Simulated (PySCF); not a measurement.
# The cost of calculations on C7H13B

C7H13B (SMILES C=CB1CCCCC1) has 21 atoms, and is taken here as neutral and with spin multiplicity 1. An NMR calculation at the PBE0/pcSseg-1 level (201 basis functions) needed 35 s in PySCF, on 1 thread of an Arm Neoverse V2. Every run below took under a minute.

Neighbour distances: C–C 1.34 to 1.53 Å, B–C 1.56 to 1.58 Å, C–H 1.10 to 1.11 Å. NMR calculations, computed with PySCF 2.14.0 (with in-house routines). Settings: pcSseg-1 (201 functions); density fitting. Each one ran with 1 thread of an Arm Neoverse V2.
- CAM-B3LYP: 36 s; mean C shielding 119.8 ppm, mean H shielding 28.75 ppm, HOMO–LUMO gap 8.86 eV
- PBE0 (also field gradients and fields on a grid): 35 s; mean C shielding 122.4 ppm, mean H shielding 28.64 ppm, HOMO–LUMO gap 6.32 eV

No ratio is drawn from the two times, since the runs differ in settings.

Each time is the wall time of a single run on a shared host, where other jobs can slow it. The results hold for the settings shown, and need not be converged.
